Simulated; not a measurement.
How long does CCSD(T) take for CH6F2GeSi?

CH6F2GeSi (SMILES F[CH](F)[GeH2][SiH3]) has 11 atoms, and is taken here as neutral and with spin multiplicity 1. A run at the CCSD(T)/def2-TZVPP level (267 basis functions) took 4.2 s, on one NVIDIA H100 GPU and 2 threads of an AMD EPYC 7R13 (Zen 3). Every run below took under a minute.

Neighbour distances include: Ge–Si 2.38 Å, Ge–C 2.00 Å, C–F 1.36 Å, Ge–H 1.54 Å. Single points, computed with an electronic-structure code.

Method     Basis                       Energy (hartree)  Correlation energy (hartree)  HOMO–LUMO gap (eV)  Dipole (D)  Wall time  Hardware                                            Notes
PBE-D4     def2-TZVPP (267 functions)  −2607.28755       –                             6.07                1.41        4.1 s      2 threads, AMD EPYC 7R13 (Zen 3)                    also forces
r²SCAN-D4  def2-TZVPP (267 functions)  −2607.85300       –                             6.59                1.50        7.5 s      2 threads, AMD EPYC 7R13 (Zen 3)                    also forces
B3LYP-D4   def2-TZVPP (267 functions)  −2608.08015       –                             7.82                1.62        9.1 s      2 threads, AMD EPYC 7R13 (Zen 3)                    also forces
PBE0-D4    def2-TZVPP (267 functions)  −2607.37561       –                             8.22                –           6.0 s      2 threads, AMD EPYC 7R13 (Zen 3)
ωB97M-V    def2-TZVPP (267 functions)  −2607.77435       –                             12.08               1.65        19 s       2 threads, AMD EPYC 7R13 (Zen 3)                    also forces
B2PLYP     def2-TZVPP (267 functions)  −2607.35613       –                             –                   –           10 s       2 threads, AMD EPYC 7R13 (Zen 3)                    17 frozen orbitals
MP2        def2-QZVPP (510 functions)  −2606.07946       −1.38436                      –                   –           3.2 s      1 × NVIDIA H100 + 2 threads, AMD EPYC 7R13 (Zen 3)  17 frozen orbitals
CCSD(T)    def2-TZVPP (267 functions)  −2605.76228       −1.12836                      –                   –           4.2 s      1 × NVIDIA H100 + 2 threads, AMD EPYC 7R13 (Zen 3)  17 frozen orbitals

At the same numerical settings on the same kind of machine, r²SCAN-D4/def2-TZVPP took about 1.8 times as long as PBE-D4/def2-TZVPP, and ωB97M-V/def2-TZVPP about 4.5 times. No ratio to PBE-D4/def2-TZVPP is drawn for some of the others, since the runs differ in hardware or settings.

Neighbour distances at the start include: Ge–Si 2.39 Å, Ge–C 2.01 Å, C–F 1.37 Å, Ge–H 1.55 Å. Geometry optimisation, run with an electronic-structure code. Settings: def2-TZVP (214 functions). PBE0-D4 took 22 s on one NVIDIA H100 GPU and 2 threads of an AMD EPYC 7R13 (Zen 3). Result: energy −2607.37428 hartree, dipole 1.60 D.

The CCSD(T)/def2-TZVPP run was launched with:
    dft run in.yaml --threads 2 --pin off --events-out ev --progress --plain --max-ram 22528MiB --backend cuda --devices 0, --max-vram 18GiB

Times are wall-clock times, each measured once on a shared host, where other jobs can slow it. Other jobs may have used the GPU too. The times of the program are those of a development build of December 2026. Unless noted, its times include a search for a lower state from other starts. The results hold for the settings shown, and need not be converged.
